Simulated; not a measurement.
# How long does r²SCAN take for AlSnH3SO?

AlSnH3SO (SMILES [OH][Al]1[S][SnH2]1) has 7 atoms, and is taken here as neutral and with spin multiplicity 1. A run at the r²SCAN-D4/def2-SVP level (91 basis functions) took 1.5 s, on 1 thread of an Intel Xeon 6975P-C (Granite Rapids). Every run below took under ten seconds.

Neighbour distances include: Sn–S 2.91 Å, Al–Sn 2.80 Å, Al–S 2.10 Å, Al–O 1.63 Å. Single points, run with an electronic-structure code. Each run used 1 thread of an Intel Xeon 6975P-C (Granite Rapids).
- r²SCAN-D4 (def2-SVP, 91 functions; no search from other starts; core potential): 1.5 s; energy −931.74739 hartree
- HF (STO-3G, 53 functions): 0.52 s; energy −6671.04426 hartree

No cost ratio is given, since the runs differ in settings.

The r²SCAN-D4/def2-SVP run was launched with `dft run input.yaml --threads 1 --pin off --max-ram 2610MiB --events-out events.jsonl --progress --plain --runs-dir runs`.

Times are wall-clock times, each measured once on a shared host, where other jobs can slow it. The times of the program are those of a development build of December 2026. Unless noted, its times include a search for a lower state from other starts. Results belong to these settings; their convergence is not shown here.
